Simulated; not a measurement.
# C2H9AlAsCl: results and run times by method

C2H9AlAsCl (SMILES [CH3][Al-]([CH3])([Cl])[AsH3+]) has 14 atoms, and is taken here as neutral and with spin multiplicity 1. A run at the CCSD(T)/def2-SVP level (141 basis functions) took 12 s, on 4 threads of an Intel Xeon Platinum 8488C (Sapphire Rapids). Every run below took under a minute.

Neighbour distances include: Al–As 2.70 Å, Al–Cl 2.15 Å, Al–C 1.96 Å, As–H 1.51 Å. Single points, run with an electronic-structure code. Hardware for each run: 4 threads of an Intel Xeon Platinum 8488C (Sapphire Rapids).

| Method | Basis | Energy (hartree) | Correlation energy (hartree) | HOMO–LUMO gap (eV) | Dipole (D) | Wall time | Notes |
| --- | --- | --- | --- | --- | --- | --- | --- |
| BLYP-D4 | def2-TZVPP (320 functions) | −3020.27826 | – | 4.90 | – | 2.9 s |  |
| revPBE-D4 | def2-TZVPP (320 functions) | −3019.95656 | – | 4.94 | – | 3.2 s |  |
| B97M-V | def2-TZVPP (320 functions) | −3019.68826 | – | 5.39 | – | 10 s |  |
| r²SCAN-D4 | def2-TZVPP (320 functions) | −3020.15738 | – | 5.41 | 4.26 | 6.5 s | also forces |
| HSE06-D4 | def2-TZVPP (320 functions) | −3019.62109 | – | 6.23 | – | 6.0 s |  |
| PBE0-D4 | def2-TZVPP (320 functions) | −3019.63956 | – | 7.01 | – | 4.7 s |  |
| r²SCANh-D4 | def2-TZVPP (320 functions) | −3020.14672 | – | 6.18 | – | 7.0 s |  |
| B2PLYP | def2-TZVPP (320 functions) | −3019.56710 | – | – | – | 8.5 s | 21 frozen orbitals |
| MP2 | def2-TZVPP (320 functions) | −3017.65264 | −0.92148 | – | – | 5.5 s | 21 frozen orbitals |
| RPA@PBE | def2-TZVPP (320 functions) | −3018.21972 | −1.55596 | – | – | 7.5 s | 21 frozen orbitals |
| CCSD(T) | def2-SVP (141 functions) | −3016.95035 | −0.82848 | – | – | 12 s | 21 frozen orbitals |

On like hardware and at like settings, B2PLYP/def2-TZVPP took about 3.0 times as long as BLYP-D4/def2-TZVPP, MP2/def2-TZVPP about 1.9 times and RPA@PBE/def2-TZVPP about 2.6 times. No ratio to BLYP-D4/def2-TZVPP is drawn for r²SCAN-D4/def2-TZVPP or CCSD(T)/def2-SVP, since the runs differ in settings.

The CCSD(T)/def2-SVP run was launched with `dft run in.yaml --threads 4 --pin off --events-out ev --progress --plain --max-ram 11315MiB`.

Each time is the wall time of a single run on a shared host, where other jobs can slow it. The program was a development build of December 2026, and later builds may differ in speed. Unless noted, its times include a search for a lower state from other starts. Results belong to these settings; their convergence is not shown here.
